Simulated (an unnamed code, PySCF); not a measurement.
# C6H13N: results and run times by method

C6H13N (SMILES NC1CCCCC1) has 20 atoms, and is taken here as neutral and with spin multiplicity 1. A run at the CCSD(T)/def2-TZVPP level (399 basis functions) finished in 25 s in the unnamed code, on one NVIDIA H100 GPU and 2 threads of an AMD EPYC 7R13 (Zen 3).

Neighbour distances: C–N 1.46 Å, C–C 1.52 to 1.53 Å, N–H 1.01 Å, C–H 1.09 to 1.10 Å. Single points, computed with the unnamed code. Each one ran with one NVIDIA H100 GPU and 2 threads of an AMD EPYC 7R13 (Zen 3).

| Method | Basis | Energy (hartree) | Correlation energy (hartree) | HOMO–LUMO gap (eV) | Dipole (D) | Wall time | Notes |
| --- | --- | --- | --- | --- | --- | --- | --- |
| LDA | def2-TZVPP (399 functions) | −288.65743 | – | 5.33 | – | 11 s |  |
| revPBE-D4 | def2-TZVPP (399 functions) | −291.29450 | – | 5.41 | – | 9.0 s |  |
| B97M-V | def2-TZVPP (399 functions) | −291.33652 | – | 5.99 | – | 13 s |  |
| r²SCAN-D4 | def2-TZVPP (399 functions) | −291.15980 | – | 6.35 | 1.21 | 15 s | also forces |
| CAM-B3LYP-D4 | def2-TZVPP (399 functions) | −291.18544 | – | 9.87 | – | 16 s |  |
| HSE06-D4 | def2-TZVPP (399 functions) | −290.97821 | – | 6.87 | – | 14 s |  |
| PBE0-D4 | def2-TZVPP (399 functions) | −290.99735 | – | 7.65 | – | 11 s |  |
| PBE-QIDH | def2-TZVPP (399 functions) | −290.94811 | – | – | – | 13 s | 7 frozen orbitals |
| MP2 | def2-QZVPP (789 functions) | −290.68447 | −1.33267 | – | – | 14 s | 7 frozen orbitals |
| RPA@PBE | def2-TZVPP (399 functions) | −291.34127 | −2.06827 | – | – | 18 s | 7 frozen orbitals |
| CCSD(T) | def2-TZVPP (399 functions) | −290.70912 | −1.37074 | – | – | 25 s | 7 frozen orbitals |

No ratio to LDA/def2-TZVPP is drawn for the higher levels, because of different settings or a GPU on a shared host. A busy host probably lengthened several of these runs.

Neighbour distances: C–N 1.46 Å, C–C 1.52 to 1.53 Å, N–H 1.01 Å, C–H 1.09 to 1.10 Å. Single points, run with PySCF 2.14.0. Settings: def2-SVP (163 functions). Hardware for each run: 1 thread of an Intel Xeon at 2.7 GHz.

| Method | Energy (hartree) | HOMO–LUMO gap (eV) | Dipole (D) | Notes |
| --- | --- | --- | --- | --- |
| ωB97X | −290.95014 | 12.87 | 1.24 |  |
| B2PLYP | −290.67128 | – | – | 7 frozen orbitals |

The CCSD(T)/def2-TZVPP run was launched with `dft run in.yaml --threads 2 --pin off --events-out ev --progress --plain --max-ram 32768MiB --backend cuda --devices 0, --max-vram 18GiB`.

Each time is the wall time of a single run on a host shared with other jobs, which makes it rough. Other jobs may have used the GPU too. The times of the unnamed code are those of a development build of December 2026. Unless noted, its times include a search for a lower state from other starts. Results belong to these settings; their convergence is not shown here.
